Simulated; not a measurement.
# The cost of calculations on CH2OSSn

CH2OSSn (SMILES C1[O][Sn-]=[S+]1) has 6 atoms, and is taken here as neutral and with spin multiplicity 1. A run at the CCSD(T)/def2-TZVP level (161 basis functions) needed 76 s, on 2 threads of an Intel Xeon at 2.5 GHz (Skylake/Cascade Lake). Every run below took under five minutes.

Neighbour distances include: Sn–S 2.46 Å, Sn–O 2.05 Å, C–S 1.88 Å, C–O 1.38 Å. Single points, run with an electronic-structure code. Settings: core potential. Each run used 2 threads of an Intel Xeon at 2.5 GHz (Skylake/Cascade Lake).

| Method | Basis | Energy (hartree) | Correlation energy (hartree) | HOMO–LUMO gap (eV) | Dipole (D) | Wall time | Notes |
| --- | --- | --- | --- | --- | --- | --- | --- |
| PBE0 | def2-TZVPD (197 functions) | −726.87230 | – | 4.55 | 2.08 | 13 s | also forces |
| CCSD(T) | def2-TZVP (161 functions) | −725.78965 | −0.92186 | – | – | 76 s | 11 frozen orbitals |

No ratio is drawn from the two times, since the runs differ in settings.

Another geometry was used too. Neighbour distances include: Sn–S 2.42 Å, Sn–O 2.09 Å, C–S 1.86 Å, C–O 1.38 Å. Single point, computed with an electronic-structure code. Settings: def2-SVP (82 functions); no search from other starts; core potential. r²SCAN-D4 took 3.3 s on 2 threads of an Intel Xeon at 2.5 GHz (Skylake/Cascade Lake). Result: energy −726.84156 hartree, HOMO–LUMO gap 3.32 eV.

The CCSD(T)/def2-TZVP run was launched with `dft run input.yaml --threads 2 --pin off --max-ram 4350MiB --events-out events.jsonl --progress --plain --runs-dir runs`.

Times are wall-clock times, each measured once on a host shared with other jobs, which makes it rough. The times of the program are those of a development build of December 2026. Unless noted, its times include a search for a lower state from other starts. Results belong to these settings; their convergence is not shown here.
